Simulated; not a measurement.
# How long does r²SCAN take for Na2CdPb?

The system is a crystal of composition Na2CdPb. A relaxation of cell and atoms at the r²SCAN level (4 atoms, 12×12×12 k mesh) took 2.4 min, on 1 thread of an Arm Neoverse V1.

Starting cell: 4 atoms, space group F-43m, edges of 5.204 Å, angles of 60°, 24.92 Å³ per atom. Relaxations of cell and atoms, computed with an electronic-structure code. Settings: a 12×12×12 k mesh; no spin polarisation.
- PBE (plane waves to 420 eV with PAW): 2.6 min on 1 thread of an Arm Neoverse N1; relaxed volume 26.36 Å³/atom, no gap
- r²SCAN (plane waves to 500 eV with PAW): 2.4 min on 1 thread of an Arm Neoverse V1; relaxed volume 24.99 Å³/atom, no gap

No ratio is drawn from the two times, since the runs differ in hardware and settings.

The r²SCAN run was launched with `dft run input.yaml --threads 1 --pin off --max-ram 2560MiB --backend cpu --events-out ev --progress --plain --runs-dir out`.

Each time is the wall time of a single run on a host shared with other jobs, which makes it rough. The times of the program are those of a development build of December 2026. Results belong to these settings; their convergence is not shown here.
